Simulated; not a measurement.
# MoPtO4 at 2 levels of theory: results, times and hardware

The system is a crystal of composition MoPtO4. A run at the r²SCAN level (6 atoms, 8×8×8 k mesh) needed 22 s, on 1 thread of an Arm Neoverse V2.

Starting cell: 6 atoms, space group I4/mmm, edges of 4.551 Å, angles of 115.7°, 115.7° and 97.7°, 11.72 Å³ per atom. Relaxation of cell and atoms, run with an electronic-structure code. Further output: populations. Settings: plane waves to 420 eV with PAW; a 4×4×4 k mesh; spin-polarised. PBE took 50 s on 1 thread of an Arm Neoverse V2. Result: relaxed volume 13.81 Å³/atom, no gap.

Another cell: 6 atoms, space group I4/mmm, edges of 4.777 Å, angles of 112.2°, 112.2° and 104.2°, 13.90 Å³ per atom. Single point with forces and stress, computed with an electronic-structure code. Settings: plane waves to 500 eV with PAW; an 8×8×8 k mesh; no spin polarisation. r²SCAN took 22 s on 1 thread of an Arm Neoverse V2. Result: no gap, pressure −4.6 GPa, largest force 0.148 eV/Å.

The r²SCAN run was launched with `dft run input.yaml --threads 1 --pin off --max-ram 2560MiB --backend cpu --events-out ev --progress --plain --runs-dir out`.

Times are wall-clock times, each measured once on a shared host, where other jobs can slow it. The times of the program are those of a development build of December 2026. The 4×4×4 mesh is coarse, and a denser one would cost more. Some runs may not have reached the lowest state. Results belong to these settings; their convergence is not shown here.
